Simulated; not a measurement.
What PBE and MP2 cost for As6

As6 has 6 atoms, and is taken here with a charge of +1 and with spin multiplicity 2. A run at the MP2/def2-SVP level (192 basis functions) needed 25 s, on 4 threads of an Arm Neoverse V2, building on an earlier run. Every run below took under a minute.

Neighbour distances: As–As 2.31 to 2.61 Å. Single points, run with an electronic-structure code. Settings: def2-SVP (192 functions); unrestricted; no search from other starts; started from an earlier run. Hardware for each run: 4 threads of an Arm Neoverse V2.

Method     Energy (hartree)  Correlation energy (hartree)  Wall time  Notes
BLYP-D4    −13413.79251      –                             6.0 s
PBE-D4     −13411.47771      –                             7.0 s      also forces
r²SCAN-D4  −13413.42678      –                             18 s
PBE0-D4    −13411.82813      –                             26 s
MP2        −13404.66032      −1.29998                      25 s       54 frozen orbitals

No ratio to PBE-D4 is drawn for r²SCAN-D4, PBE0-D4 or MP2, since the runs differ in settings. ⟨S²⟩ of the unrestricted determinant reaches 1.83, against 0.75 for a pure spin state.

The MP2 run was launched with:
    dft run in.yaml --threads 4 --pin off --events-out ev --progress --plain --max-ram 4787MiB

Each time is the wall time of a single run on a host shared with other jobs, which makes it rough. The program was a development build of December 2026, and later builds may differ in speed. Results belong to these settings; their convergence is not shown here.
